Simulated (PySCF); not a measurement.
# What LDA and PBE0 cost for C3H8BNO

C3H8BNO (SMILES [BH3-][N+]#CCOC) has 14 atoms, and is taken here as neutral and with spin multiplicity 1. An NMR calculation at the PBE0/IGLO-II level (180 basis functions) needed 15 s in PySCF, on 1 thread of an Arm Neoverse V2. Every run below took under a minute.

Neighbour distances include: C–O 1.41 Å, C–N 1.15 Å, B–N 1.46 Å, C–C 1.45 Å. NMR calculations, computed with PySCF 2.14.0 (with in-house routines). Settings: density fitting. Each run used 1 thread of an Arm Neoverse V2.

| Method | Basis | Mean C shielding (ppm) | Mean H shielding (ppm) | HOMO–LUMO gap (eV) | Wall time | Notes |
| --- | --- | --- | --- | --- | --- | --- |
| LDA | pcSseg-0 (70 functions) | 108.6 | 28.86 | 4.39 | 2.8 s | continuum solvent, dichloromethane |
| B97-D | pcSseg-1 (142 functions) | 105.3 | 28.53 | 4.63 | 18 s | also field gradients and a triplet excitation |
| PBE0 | IGLO-II (180 functions) | 110.3 | 28.84 | 7.23 | 15 s | continuum solvent, chloroform; also field gradients |

No ratio to LDA/pcSseg-0 is drawn for PBE0/IGLO-II, since the runs differ in settings.

Times are wall-clock times, each measured once on a shared host, where other jobs can slow it. The results hold for the settings shown, and need not be converged.
